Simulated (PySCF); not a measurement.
# How long does CCSD take for CH3BGaN?

CH3BGaN (SMILES N#C[BH][GaH2]) has 7 atoms, and is taken here as neutral and with spin multiplicity 1. A run at the CCSD/def2-SVP level (89 basis functions) finished in 47 s in PySCF, on 1 thread of an Intel Xeon at 2.5 GHz (Skylake/Cascade Lake). Every run below took under five minutes.

Neighbour distances include: Ga–B 2.12 Å, C–N 1.15 Å, B–C 1.50 Å, Ga–H 1.60 Å. Single points, run with PySCF 2.14.0. Hardware for each run: 1 thread of an Intel Xeon at 2.5 GHz (Skylake/Cascade Lake).

| Method | Basis | Energy (hartree) | Correlation energy (hartree) | HOMO–LUMO gap (eV) | Dipole (D) | Wall time | Notes |
| --- | --- | --- | --- | --- | --- | --- | --- |
| PBE | aug-cc-pVDZ (132 functions) | −2043.82483 | – | 2.33 | 2.54 | 2.9 min | also forces |
| HF | def2-SVP (89 functions) | −2041.60570 | – | 10.59 | 2.72 | 25 s | also forces |
| B3LYP | 6-31G* (86 functions) | −2044.08106 | – | 4.05 | 2.37 | 91 s | Cartesian functions; also forces |
| PBE0 | def2-SVP (89 functions) | −2043.55468 | – | 4.40 | 2.41 | 74 s | also forces |
| CCSD | def2-SVP (89 functions) | −2042.18940 | −0.58370 | – | – | 47 s | 12 frozen orbitals |

No ratio to PBE/aug-cc-pVDZ is drawn for B3LYP/6-31G*, PBE0/def2-SVP or CCSD/def2-SVP, since the runs differ in settings. A busy host probably lengthened the runs of B3LYP/6-31G*, PBE0/def2-SVP and CCSD/def2-SVP.

The CCSD/def2-SVP run was launched with `OMP_NUM_THREADS=1 python run.py`.

Each time is the wall time of a single run on a shared host, where other jobs can slow it. The results hold for the settings shown, and need not be converged.
